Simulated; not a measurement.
# CH8GeSSi at 8 levels of theory: results, times and hardware

CH8GeSSi (SMILES [SiH3]S[CH2][GeH3]) has 12 atoms, and is taken here as neutral and with spin multiplicity 1. A run at the CCSD(T)/def2-TZVPP level (275 basis functions) took 3.7 min, on 4 threads of an Arm Neoverse V2.

Neighbour distances include: Ge–C 1.97 Å, Si–S 2.13 Å, C–S 1.82 Å, Ge–H 1.54 Å. Single points, run with an electronic-structure code. Hardware for each run: 4 threads of an Arm Neoverse V2.

| Method | Basis | Energy (hartree) | Correlation energy (hartree) | HOMO–LUMO gap (eV) | Dipole (D) | Wall time | Notes |
| --- | --- | --- | --- | --- | --- | --- | --- |
| PBE-D4 | def2-TZVPP (275 functions) | −2806.94973 | – | 4.89 | 1.32 | 2.8 s | also forces |
| r²SCAN-D4 | def2-TZVPP (275 functions) | −2807.55993 | – | 5.45 | 1.40 | 5.5 s | also forces |
| PBE0-D4 | def2-TZVPP (275 functions) | −2807.07934 | – | 6.96 | – | 3.9 s |  |
| ωB97M-V | def2-TZVPP (275 functions) | −2807.44614 | – | 10.88 | 1.34 | 14 s | also forces |
| ωB97X-V | def2-TZVPP (275 functions) | −2807.34363 | – | 11.32 | – | 9.5 s |  |
| B2PLYP | def2-TZVPP (275 functions) | −2806.98519 | – | – | – | 6.5 s | 20 frozen orbitals |
| MP2 | def2-QZVPP (526 functions) | −2805.51560 | −1.04844 | – | – | 26 s | 20 frozen orbitals |
| CCSD(T) | def2-TZVPP (275 functions) | −2805.24006 | −0.83741 | – | – | 3.7 min | 20 frozen orbitals |

At the same numerical settings on the same kind of machine, r²SCAN-D4/def2-TZVPP took about 2.0 times as long as PBE-D4/def2-TZVPP, and ωB97M-V/def2-TZVPP about 4.9 times. No ratio to PBE-D4/def2-TZVPP is drawn for the other higher levels, since the runs differ in settings.

The CCSD(T)/def2-TZVPP run was launched with `dft run in.yaml --threads 4 --pin off --events-out ev --progress --plain --max-ram 10444MiB`.

Each time is the wall time of a single run on a host shared with other jobs, which makes it rough. The program was a development build of December 2026, and later builds may differ in speed. Unless noted, its times include a search for a lower state from other starts. Results belong to these settings; their convergence is not shown here.
